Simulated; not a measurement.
# InHClF at 7 levels of theory: results, times and hardware

InHClF has 4 atoms, and is taken here as neutral and with spin multiplicity 1. A run at the CCSD(T)/def2-TZVPP level (137 basis functions) needed 1.9 min, on 4 threads of an Arm Neoverse N1.

Neighbour distances: In–Cl 2.50 Å, In–F 2.28 Å, Cl–H 1.39 Å. The geometry need not be a minimum. Single points with forces, run with an electronic-structure code. Settings: def2-TZVPP (137 functions); core potential. Each one ran with 4 threads of an Arm Neoverse N1.

| Method | Energy (hartree) | Correlation energy (hartree) | HOMO–LUMO gap (eV) | Dipole (D) | Wall time | Notes |
| --- | --- | --- | --- | --- | --- | --- |
| PBE-D4 | −750.64176 | – | – | 2.48 | 1.6 s |  |
| B97M-V | −750.75546 | – | – | 2.57 | 5.5 s |  |
| r²SCAN-D4 | −750.91476 | – | – | 2.45 | 3.3 s |  |
| HSE06-D4 | −750.65485 | – | – | 2.59 | 2.6 s |  |
| PBE0-D4 | −750.66788 | – | 5.80 | 2.59 | 2.3 s |  |
| ωB97M-V | −750.80839 | – | – | 2.54 | 6.5 s |  |
| CCSD(T) | −749.62295 | −0.78088 | – | – | 1.9 min | 10 frozen orbitals |

At the same numerical settings on the same kind of machine, r²SCAN-D4 took about 2.0 times as long as PBE-D4, ωB97M-V about 4.0 times and CCSD(T) about 71 times.

The CCSD(T) run was launched with `dft run in.yaml --threads 4 --pin off --events-out ev --progress --plain --max-ram 5222MiB`.

Times are wall-clock times, each measured once on a shared host, where other jobs can slow it. The times of the program are those of a development build of December 2026. Unless noted, its times include a search for a lower state from other starts. The results hold for the settings shown, and need not be converged.
